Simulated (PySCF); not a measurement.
# Timings for C2H8O4S2: mPW1PW91 and PBE0

C2H8O4S2 (SMILES O=CO.O=CO.S.S) has 16 atoms, and is taken here as neutral and with spin multiplicity 1. An NMR calculation at the PBE0/pcSseg-1 level (190 basis functions) finished in 24 s in PySCF, on 1 thread of an Intel Xeon 6975P-C (Granite Rapids). Every run below took under a minute.

Neighbour distances: C–O 1.20 to 1.30 Å, S–H 1.33 Å, O–H 1.00 Å, C–H 1.10 Å. No bond of normal length joins H2S, H2S, CH2O2 and CH2O2, which come within 1.72 Å. NMR calculations, run with PySCF 2.14.0 (with in-house routines). Settings: density fitting. Each one ran with 1 thread of an Intel Xeon 6975P-C (Granite Rapids).
- PBE0 (pcSseg-1, 190 functions; also field gradients): 24 s; mean C shielding 15.5 ppm, mean H shielding 25.27 ppm, HOMO–LUMO gap 7.06 eV
- mPW1PW91 (6-31G, 96 functions; continuum solvent, water): 10 s; mean C shielding 39.1 ppm, mean H shielding 27.00 ppm, HOMO–LUMO gap 7.20 eV

No cost ratio is given, since the runs differ in settings.

Each time is the wall time of a single run on a shared host, where other jobs can slow it. Results belong to these settings; their convergence is not shown here.
